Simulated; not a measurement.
# What PBEsol and r²SCAN cost for CsMgBr3

The system is a crystal of composition CsMgBr3. A relaxation of cell and atoms at the r²SCAN+rVV10 level (5 atoms, 4×4×4 k mesh) finished in 24 s, on 2 threads of an Arm Neoverse V2. Every run below took under five minutes.

Starting cell: 5 atoms, space group Pm-3m, edges of 5.337 Å, angles of 90°, 30.40 Å³ per atom. Relaxation of cell and atoms, run with an electronic-structure code. Settings: plane waves to 500 eV with PAW; a 4×4×4 k mesh; no spin polarisation. r²SCAN+rVV10 took 24 s on 2 threads of an Arm Neoverse V2. Result: relaxed volume 30.51 Å³/atom, gap 3.51 eV.

Starting cell: 10 atoms, space group P1, edges of 5.370, 10.802 and 5.348 Å, angles of 88.8°, 90.5° and 89.9°, 31.02 Å³ per atom. Relaxation of cell and atoms, run with an electronic-structure code. Further output: fields on a grid. Settings: plane waves to 420 eV with PAW; a 4×2×4 k mesh; no spin polarisation. PBEsol took 66 s on 2 threads of an Arm Neoverse V2. Result: relaxed volume 30.40 Å³/atom, gap 2.65 eV.

The r²SCAN+rVV10 run was launched with `dft run input.yaml --threads 2 --pin off --max-ram 2211MiB --backend cpu --events-out ev --progress --plain --runs-dir out`.

Each time is the wall time of a single run on a shared host, where other jobs can slow it. The times of the program are those of a development build of December 2026. Gaps are read on the k mesh, which can miss the band edges. Results belong to these settings; their convergence is not shown here.
